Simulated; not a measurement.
# How long does r²SCAN take for BSiHCl2F?

BSiHCl2F (SMILES F[SiH+]B(Cl)Cl) has 6 atoms, and is taken here with a charge of +1 and with spin multiplicity 1. A run at the r²SCAN-D4/def2-SVP level (87 basis functions) took 5.4 s, on 1 thread of an AMD EPYC (Zen 3).

Neighbour distances: Si–F 1.58 Å, B–Cl 1.70 to 1.71 Å, B–Si 2.01 Å, Si–H 1.46 Å. Single points, run with an electronic-structure code. Each one ran with 1 thread of an AMD EPYC (Zen 3).

| Method | Basis | Energy (hartree) | HOMO–LUMO gap (eV) | Wall time | Notes |
| --- | --- | --- | --- | --- | --- |
| r²SCAN-D4 | def2-SVP (87 functions) | −1334.36016 | 2.97 | 5.4 s | no search from other starts |
| HF | STO-3G (38 functions) | −1317.60761 | – | 0.72 s |  |

No ratio is drawn from the two times, since the runs differ in settings.

The r²SCAN-D4/def2-SVP run was launched with `dft run input.yaml --threads 1 --pin off --max-ram 2610MiB --events-out events.jsonl --progress --plain --runs-dir runs`.

Each time is the wall time of a single run on a host shared with other jobs, which makes it rough. The times of the program are those of a development build of December 2026. Unless noted, its times include a search for a lower state from other starts. Results belong to these settings; their convergence is not shown here.
